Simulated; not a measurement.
Ga3P3 at 3 levels of theory: results, times and hardware

Ga3P3 has 6 atoms, and is taken here with a charge of +1 and with spin multiplicity 2. A run at the CCSD(T)/def2-SVP level (150 basis functions) needed 3.4 min, on 4 threads of an Arm Neoverse N1, building on an earlier run.

Neighbour distances: Ga–Ga 2.77 Å, Ga–P 2.45 to 2.77 Å, P–P 2.24 to 2.28 Å. Single points, computed with an electronic-structure code. Settings: unrestricted; no search from other starts. Each one ran with 4 threads of an Arm Neoverse N1.

Method   Basis                      Energy (hartree)  Correlation energy (hartree)  Wall time  Notes
PBE-D4   def2-TZVP (255 functions)  −6797.20881       –                             18 s       started from an earlier run
PBE0-D4  def2-TZVP (255 functions)  −6797.38203       –                             63 s
CCSD(T)  def2-SVP (150 functions)   −6791.68874       −0.98509                      3.4 min    42 frozen orbitals; started from an earlier run

No ratio to PBE-D4/def2-TZVP is drawn for PBE0-D4/def2-TZVP or CCSD(T)/def2-SVP, since the runs differ in settings.

The CCSD(T)/def2-SVP run was launched with:
    dft run in.yaml --threads 4 --pin off --events-out ev --progress --plain --max-ram 4787MiB

Times are wall-clock times, each measured once on a host shared with other jobs, which makes it rough. The program was a development build of December 2026, and later builds may differ in speed. Results belong to these settings; their convergence is not shown here.
